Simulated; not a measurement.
What HF and r²SCAN cost for CH7OSbSi

CH7OSbSi (SMILES [CH3][SbH][SiH2]O) has 11 atoms, and is taken here as neutral and with spin multiplicity 1. A run at the r²SCAN-D4/def2-SVP level (107 basis functions) needed 2.1 s, on 2 threads of an Arm Neoverse V1. Every run below took under ten seconds.

Neighbour distances include: Si–Sb 2.53 Å, C–Sb 2.16 Å, Si–O 1.63 Å, Sb–H 1.71 Å. Single points, run with an electronic-structure code. Each one ran with 2 threads of an Arm Neoverse V1.

Method     Basis                     Energy (hartree)  Wall time  Notes
r²SCAN-D4  def2-SVP (107 functions)  −647.12362        2.1 s      no search from other starts; core potential
HF         STO-3G (53 functions)     −6652.31103       0.40 s

No cost ratio is given, since the runs differ in settings.

The r²SCAN-D4/def2-SVP run was launched with:
    dft run input.yaml --threads 2 --pin off --max-ram 4350MiB --events-out events.jsonl --progress --plain --runs-dir runs

Each time is the wall time of a single run on a host shared with other jobs, which makes it rough. The times of the program are those of a development build of December 2026. Unless noted, its times include a search for a lower state from other starts. The results hold for the settings shown, and need not be converged.
